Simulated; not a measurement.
C2H8AlB: results and run times by method

C2H8AlB (SMILES C[B](C)[AlH2]) has 12 atoms, and is taken here as neutral and with spin multiplicity 1. A run at the CCSD(T)/def2-TZVPP level (247 basis functions) took 9.5 min, on 2 threads of an Arm Neoverse V1. Every run below took under ten minutes.

Neighbour distances: Al–B 2.14 Å, B–C 1.57 Å, Al–H 1.60 Å, C–H 1.09 to 1.10 Å. Single points, computed with an electronic-structure code. Each run used 2 threads of an Arm Neoverse V1.

Method      Basis                       Energy (hartree)  Correlation energy (hartree)  HOMO–LUMO gap (eV)  Dipole (D)  Wall time  Notes
LDA         def2-TZVPP (247 functions)  −346.17543        –                             3.27                –           1.9 s
revPBE-D4   def2-TZVPP (247 functions)  −348.25099        –                             3.51                –           3.2 s
B97M-V      def2-TZVPP (247 functions)  −348.27768        –                             3.80                –           14 s
r²SCAN-D4   def2-TZVPP (247 functions)  −348.21497        –                             3.96                1.49        7.5 s      also forces
HSE06-D4    def2-TZVPP (247 functions)  −348.05032        –                             4.56                –           4.8 s
PBE0-D4     def2-TZVPP (247 functions)  −348.06452        –                             5.33                –           4.4 s
r²SCAN0-D4  def2-TZVPP (247 functions)  −348.20540        –                             5.64                –           8.0 s
PBE-QIDH    def2-TZVPP (247 functions)  −347.95334        –                             –                   –           8.5 s      8 frozen orbitals
MP2         def2-QZVPP (481 functions)  −347.59245        −0.57051                      –                   –           35 s       8 frozen orbitals
RPA@PBE     def2-TZVPP (247 functions)  −347.94956        −0.98197                      –                   –           8.0 s      8 frozen orbitals
CCSD(T)     def2-TZVPP (247 functions)  −347.62355        −0.61373                      –                   –           9.5 min    8 frozen orbitals

With matching settings and hardware, PBE-QIDH/def2-TZVPP took about 4.5 times as long as LDA/def2-TZVPP, RPA@PBE/def2-TZVPP about 4.2 times and CCSD(T)/def2-TZVPP about 300 times. No ratio to LDA/def2-TZVPP is drawn for r²SCAN-D4/def2-TZVPP or MP2/def2-QZVPP, since the runs differ in settings.

The CCSD(T)/def2-TZVPP run was launched with:
    dft run in.yaml --threads 2 --pin off --events-out ev --progress --plain --max-ram 4352MiB

Each time is the wall time of a single run on a shared host, where other jobs can slow it. The times of the program are those of a development build of December 2026. Unless noted, its times include a search for a lower state from other starts. The results hold for the settings shown, and need not be converged.
